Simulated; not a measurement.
# What PBE and r²SCAN cost for SnF4

The system is a crystal of composition SnF4. A relaxation of cell and atoms at the r²SCAN level (10 atoms, 4×4×4 k mesh) needed 4.1 min, on 1 thread of a virtual AMD Turin (Zen 5).

Starting cell: 10 atoms, space group C2/c, edges of 6.343, 6.343 and 5.046 Å, angles of 110.8°, 110.8° and 46.9°, 13.66 Å³ per atom. Relaxations of cell and atoms, run with an electronic-structure code. Settings: no spin polarisation.
- PBE (plane waves to 420 eV with PAW; 6×6×6 mesh): 33 min on 1 thread of an Arm Neoverse V1; relaxed volume 20.67 Å³/atom, gap 3.83 eV
- r²SCAN (plane waves to 500 eV with PAW; 4×4×4 mesh): 4.1 min on 1 thread of a virtual AMD Turin (Zen 5); relaxed volume 12.57 Å³/atom, gap 3.25 eV

No cost ratio is given, since the runs differ in hardware and settings.

The r²SCAN run was launched with `dft run input.yaml --threads 1 --pin off --max-ram 3072MiB --backend cpu --events-out ev --progress --plain --runs-dir out`.

Times are wall-clock times, each measured once on a host shared with other jobs, which makes it rough. The times of the program are those of a development build of December 2026. Gaps are read on the k mesh, which can miss the band edges. Results belong to these settings; their convergence is not shown here.
